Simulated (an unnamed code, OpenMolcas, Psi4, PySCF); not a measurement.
# CHClFNOSi at 10 levels of theory: results, times and hardware

CHClFNOSi has 7 atoms, and is taken here with a charge of +1 and with spin multiplicity 2. A run at the CCSD(T)/def2-SVP level (97 basis functions) took 78 s in the unnamed code, on 1 thread of an Arm Neoverse V1.

Neighbour distances include: Si–Cl 2.08 Å, Si–F 1.58 Å, Si–N 1.76 Å, C–O 1.15 Å. Single points, run with the unnamed code. Settings: def2-SVP (97 functions); unrestricted. Each run used 1 thread of an Arm Neoverse V1.

| Method | Energy (hartree) | Correlation energy (hartree) | Wall time | Notes |
| --- | --- | --- | --- | --- |
| PBE | −1016.93340 | – | 11 s |  |
| r²SCAN | −1017.35637 | – | 20 s |  |
| HF | −1014.96627 | – | 8.4 s |  |
| B3LYP | −1017.56212 | – | 11 s |  |
| ωB97M-V | −1017.41789 | – | 46 s |  |
| MP2 | −1015.78261 | −0.81634 | 11 s | 14 frozen orbitals |
| CCSD(T) | −1015.85744 | −0.89118 | 78 s | 14 frozen orbitals |

No ratio to PBE is drawn for the higher levels, because of different settings or searches for a lower state. MP2 gives 92 % of the correlation energy of CCSD(T).

Another geometry was used too. Neighbour distances include: Si–Cl 2.03 Å, Si–F 1.58 Å, Si–N 1.69 Å, C–O 1.16 Å. Single points, computed with Psi4 1.11. Settings: 6-31G* (94 functions); unrestricted. Hardware for each run: 1 thread of an Intel Xeon 6975P-C (Granite Rapids).

| Method | Energy (hartree) | Notes |
| --- | --- | --- |
| HSE06 | −1017.41768 |  |
| DSD-PBEP86 | −1016.76647 | 14 frozen orbitals; density fitting for correlation |

The geometry is the same as just above. Single points, computed with OpenMolcas 26.06. Settings: 6-31G* (94 functions); unrestricted. Each one ran with 1 thread of an AMD EPYC 7R43 (Zen 3).

| Method | Energy (hartree) |
| --- | --- |
| PBE | −1017.31088 |
| r²SCAN | −1017.73990 |
| HF | −1015.37089 |
| PBE0 | −1017.35882 |

⟨S²⟩ of the unrestricted determinant reaches 0.92, against 0.75 for a pure spin state.

The geometry is the same as just above. Single points, run with PySCF 2.14.0. Settings: 6-31G* (94 functions); unrestricted. Each one ran with 1 thread of an Arm Neoverse V2.

| Method | Energy (hartree) | Correlation energy (hartree) | Notes |
| --- | --- | --- | --- |
| PBE | −1017.31088 | – |  |
| r²SCAN | −1017.73987 | – |  |
| PBE0 | −1017.35882 | – |  |
| CCSD(T) | −1016.20904 | −0.83815 | 14 frozen orbitals |

⟨S²⟩ of the unrestricted determinant reaches 0.92, against 0.75 for a pure spin state.

The CCSD(T)/def2-SVP run was launched with `dft run run.yaml --threads 1 --pin off --max-ram 3480MiB --events-out events.jsonl --progress --plain --runs-dir runs`.

Times are wall-clock times, each measured once on a shared host, where other jobs can slow it. The times of the unnamed code are those of a development build of December 2026. Unless noted, its times include a search for a lower state from other starts. The results hold for the settings shown, and need not be converged.
